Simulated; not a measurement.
Timings for MoFe3: PBE and r²SCAN

The system is a crystal of composition MoFe3. A relaxation of cell and atoms at the r²SCAN level (8 atoms, 4×4×4 k mesh) needed 2.6 min, on 1 thread of an Arm Neoverse V1.

Starting cell: 8 atoms, space group Pm-3n, edges of 4.569 Å, angles of 90°, 11.93 Å³ per atom. Relaxations of cell and atoms, run with an electronic-structure code. Further output: populations. Settings: a 4×4×4 k mesh; spin-polarised.

Method  Basis        Relaxed volume (Å³/atom)  Gap (eV)  Net moment (μB)  Wall time  Hardware
PBE     PAW, 420 eV  12.61                     none      11.32            52 s       1 thread, Intel Xeon Platinum 8488C (Sapphire Rapids)
r²SCAN  PAW, 500 eV  12.66                     none      11.80            2.6 min    1 thread, Arm Neoverse V1

No ratio is drawn from the two times, since the runs differ in hardware and settings.

The r²SCAN run was launched with:
    dft run input.yaml --threads 1 --pin off --max-ram 2560MiB --backend cpu --events-out ev --progress --plain --runs-dir out

Times are wall-clock times, each measured once on a host shared with other jobs, which makes it rough. The program was a development build of December 2026, and later builds may differ in speed. Some runs may not have reached the lowest state. The results hold for the settings shown, and need not be converged.
